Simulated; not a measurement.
# The cost of calculations on C24H14S5

C24H14S5 (SMILES Sc1sc(-c2sc(-c3sc(S)c4ccccc34)c3ccccc23)c2ccccc12) has 43 atoms, and is taken here as neutral and with spin multiplicity 3, which need not be its ground state. A run at the PBE0-D4/def2-TZVP level (1013 basis functions) finished in 39 s, on one NVIDIA H100 GPU and 2 threads of an AMD EPYC 7R13 (Zen 3).

Neighbour distances: C–S 1.73 to 1.76 Å, C–C 1.38 to 1.45 Å, S–H 1.37 Å, C–H 1.10 Å. Single points, computed with an electronic-structure code. Settings: unrestricted; no search from other starts; density fitting. Each one ran with one NVIDIA H100 GPU and 2 threads of an AMD EPYC 7R13 (Zen 3).

| Method | Basis | Energy (hartree) | Wall time | Notes |
| --- | --- | --- | --- | --- |
| PBE-D4 | def2-TZVP (1013 functions) | −2912.36154 | 23 s | started from an earlier run |
| CAM-B3LYP-D4 | def2-SVP (496 functions) | −2912.15749 | 18 s |  |
| PBE0-D4 | def2-TZVP (1013 functions) | −2912.55762 | 39 s |  |

No ratio to PBE-D4/def2-TZVP is drawn for CAM-B3LYP-D4/def2-SVP or PBE0-D4/def2-TZVP, since the runs differ in settings. ⟨S²⟩ of the unrestricted determinant reaches 2.16, against 2.00 for a pure spin state.

The PBE0-D4/def2-TZVP run was launched with `dft run in.yaml --threads 2 --pin off --events-out ev --progress --plain --max-ram 22528MiB --backend cuda --devices 0, --max-vram 18GiB`.

Times are wall-clock times, each measured once on a host shared with other jobs, which makes it rough. Other jobs may have used the GPU too. The program was a development build of December 2026, and later builds may differ in speed. The results hold for the settings shown, and need not be converged.
